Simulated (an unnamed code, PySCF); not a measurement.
# C3H9MgN: results and run times by method

C3H9MgN (SMILES C[CH](C)[Mg][NH2]) has 14 atoms, and is taken here as neutral and with spin multiplicity 1. A run at the CCSD(T)/def2-TZVPP level (282 basis functions) finished in 1.9 min in the unnamed code, on 4 threads of an AMD EPYC 9R45 (Zen 5).

Neighbour distances include: Mg–N 1.89 Å, Mg–C 2.11 Å, C–C 1.53 Å, N–H 1.01 Å. Single points, computed with the unnamed code. Each run used 4 threads of an AMD EPYC 9R45 (Zen 5).

| Method | Basis | Energy (hartree) | Correlation energy (hartree) | HOMO–LUMO gap (eV) | Dipole (D) | Wall time | Notes |
| --- | --- | --- | --- | --- | --- | --- | --- |
| LDA | def2-TZVPP (282 functions) | −372.09011 | – | 3.46 | – | 0.75 s |  |
| BLYP-D4 | def2-TZVPP (282 functions) | −374.56982 | – | 3.36 | – | 1.1 s |  |
| B97M-V | def2-TZVPP (282 functions) | −374.58572 | – | 3.69 | – | 3.9 s |  |
| r²SCAN-D4 | def2-TZVPP (282 functions) | −374.50339 | – | 4.13 | 0.45 | 2.0 s | also forces |
| HSE06-D4 | def2-TZVPP (282 functions) | −374.30637 | – | 4.70 | – | 1.6 s |  |
| PBE0-D4 | def2-TZVPP (282 functions) | −374.32310 | – | 5.46 | – | 1.4 s |  |
| ωB97X-V | def2-TZVPP (282 functions) | −374.55012 | – | 9.33 | – | 3.6 s |  |
| B2PLYP | def2-TZVPP (282 functions) | −374.41217 | – | – | – | 2.6 s | 5 frozen orbitals |
| MP2 | def2-QZVPP (561 functions) | −374.03237 | −1.05117 | – | – | 12 s | 5 frozen orbitals |
| RPA@PBE | def2-TZVPP (282 functions) | −374.49100 | −1.57150 | – | – | 4.3 s | 5 frozen orbitals |
| CCSD(T) | def2-TZVPP (282 functions) | −374.00784 | −1.04412 | – | – | 1.9 min | 5 frozen orbitals |

With matching settings and hardware, B2PLYP/def2-TZVPP took about 2.4 times as long as BLYP-D4/def2-TZVPP, RPA@PBE/def2-TZVPP about 3.9 times and CCSD(T)/def2-TZVPP about 100 times. No ratio to BLYP-D4/def2-TZVPP is drawn for r²SCAN-D4/def2-TZVPP or MP2/def2-QZVPP, since the runs differ in settings.

Neighbour distances include: Mg–N 1.89 Å, Mg–C 2.11 Å, C–C 1.53 Å, N–H 1.01 Å. Single points with forces, computed with PySCF 2.14.0. Each one ran with 1 thread of an Intel Xeon at 2.7 GHz.

| Method | Basis | Energy (hartree) | HOMO–LUMO gap (eV) | Dipole (D) |
| --- | --- | --- | --- | --- |
| PBE | def2-SVP (119 functions) | −373.99807 | 3.42 | 0.59 |
| r²SCAN | 6-31+G* (112 functions) | −374.40596 | 4.05 | 0.41 |
| HF | def2-SVP (119 functions) | −372.69642 | 10.29 | 0.70 |
| PBE0 | def2-SVP (119 functions) | −374.04834 | 5.46 | 0.61 |

The CCSD(T)/def2-TZVPP run was launched with `dft run in.yaml --threads 4 --pin off --events-out ev --progress --plain --max-ram 10444MiB`.

Each time is the wall time of a single run on a host shared with other jobs, which makes it rough. The times of the unnamed code are those of a development build of December 2026. Unless noted, its times include a search for a lower state from other starts. Results belong to these settings; their convergence is not shown here.
